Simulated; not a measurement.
# Timings for PtS2: PBE, CCSD(T) and more

PtS2 has 3 atoms, and is taken here with a charge of +1 and with spin multiplicity 4, which need not be its ground state. A run at the CCSD(T)/def2-TZVPP level (140 basis functions) needed 27 s, on 4 threads of an Arm Neoverse V2, building on an earlier run. Every run below took under a minute.

Neighbour distances: Pt–S 2.21 Å, S–S 2.17 Å. Single points, computed with an electronic-structure code. Settings: unrestricted; no search from other starts; core potential; started from an earlier run. Each one ran with 4 threads of an Arm Neoverse V2.

| Method | Basis | Energy (hartree) | Correlation energy (hartree) | Wall time | Notes |
| --- | --- | --- | --- | --- | --- |
| BLYP-D4 | def2-TZVP (114 functions) | −915.43330 | – | 1.6 s |  |
| PBE-D4 | def2-TZVP (114 functions) | −915.14792 | – | 1.4 s |  |
| r²SCAN-D4 | def2-TZVP (114 functions) | −915.42915 | – | 4.1 s |  |
| LC-ωPBE | def2-TZVP (114 functions) | −915.18583 | – | 4.6 s |  |
| r²SCAN0-D4 | def2-TZVP (114 functions) | −915.34654 | – | 4.9 s |  |
| ωB97X-V | def2-TZVP (114 functions) | −915.24504 | – | 16 s |  |
| MP2 | def2-TZVP (114 functions) | −913.92960 | −0.72259 | 1.2 s | 10 frozen orbitals |
| RPA@PBE | def2-TZVP (114 functions) | −914.22202 | −1.08524 | 2.4 s | 10 frozen orbitals |
| CCSD(T) | def2-TZVPP (140 functions) | −914.13614 | −0.92601 | 27 s | 10 frozen orbitals |

No ratio to PBE-D4/def2-TZVP is drawn for the higher levels, because of different settings or a start from an earlier run.

The CCSD(T)/def2-TZVPP run was launched with `dft run in.yaml --threads 4 --pin off --events-out ev --progress --plain --max-ram 3916MiB`.

Times are wall-clock times, each measured once on a host shared with other jobs, which makes it rough. The times of the program are those of a development build of December 2026. The results hold for the settings shown, and need not be converged.
